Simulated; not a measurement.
# Li4Al4 at 8 levels of theory: results, times and hardware

Li4Al4 has 8 atoms, and is taken here with a charge of −1 and with spin multiplicity 2. A run at the MP2/def2-TZVPD level (240 basis functions) took 26 s, on 4 threads of an Intel Xeon Platinum 8259CL (Cascade Lake), building on an earlier run.

Neighbour distances: Al–Al 2.51 to 2.64 Å, Li–Al 2.61 to 2.96 Å, Li–Li 2.91 to 3.16 Å. Single points, run with an electronic-structure code. Settings: unrestricted; no search from other starts. Hardware for each run: 4 threads of an Intel Xeon Platinum 8259CL (Cascade Lake).

| Method | Basis | Energy (hartree) | Correlation energy (hartree) | Wall time | Notes |
| --- | --- | --- | --- | --- | --- |
| PBE-D4 | def2-TZVPD (240 functions) | −999.29092 | – | 21 s | started from an earlier run; also forces |
| r²SCAN-D4 | def2-TZVPD (240 functions) | −999.77405 | – | 39 s | started from an earlier run |
| HF | STO-3G (56 functions) | −985.33348 | – | 0.90 s |  |
| B3LYP-D4 | def2-TZVPD (240 functions) | −999.98511 | – | 34 s | started from an earlier run |
| HSE06-D4 | def2-TZVPD (240 functions) | −999.35227 | – | 32 s | started from an earlier run |
| PBE0-D4 | def2-TZVPD (240 functions) | −999.37739 | – | 34 s | started from an earlier run |
| PBE-QIDH | def2-TZVPD (240 functions) | −999.00688 | – | 76 s | 20 frozen orbitals; started from an earlier run |
| MP2 | def2-TZVPD (240 functions) | −997.95271 | −0.47251 | 26 s | 20 frozen orbitals; started from an earlier run |

No ratio to PBE-D4/def2-TZVPD is drawn for the higher levels, since the runs differ in settings. The highest filled level lies above zero in at least one run, where the extra charge is then held only by the finite basis. ⟨S²⟩ of the unrestricted determinant reaches 2.59, against 0.75 for a pure spin state.

The MP2/def2-TZVPD run was launched with `dft run in.yaml --threads 4 --pin off --events-out ev --progress --plain --max-ram 4787MiB`.

Each time is the wall time of a single run on a shared host, where other jobs can slow it. The program was a development build of December 2026, and later builds may differ in speed. The results hold for the settings shown, and need not be converged.
